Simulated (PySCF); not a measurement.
# How long does TPSS take for C5H9N2Pr?

C5H9N2Pr has 17 atoms, and is taken here with a charge of +1 and with spin multiplicity 1. A run at the TPSS level (173 basis functions) took 19 s in PySCF, on 4 threads of an Arm Neoverse V2, building on an earlier run.

Neighbour distances include: Pr–N 2.13 Å, Pr–C 2.62 to 2.66 Å, C–C 1.41 to 1.43 Å, Pr–H 2.78 to 2.92 Å. Single points with forces, computed with PySCF 2.14.0. Settings: Pr lcecp-2-SVP with ECP47, C def2-SVP, H def2-SVP, N def2-SVP (173 functions); density fitting; one f electron in the core, outside the multiplicity; started from an earlier run. Each one ran with 4 threads of an Arm Neoverse V2.

| Method | Energy (hartree) | HOMO–LUMO gap (eV) | Wall time |
| --- | --- | --- | --- |
| BP86 | −344.44378 | 3.21 | 15 s |
| TPSS | −344.43929 | 3.31 | 19 s |

No cost ratio is given, because of a start from an earlier run.

The TPSS run was launched with `OMP_NUM_THREADS=4 python run.py`.

Times are wall-clock times, each measured once on a shared host, where other jobs can slow it. The results hold for the settings shown, and need not be converged.
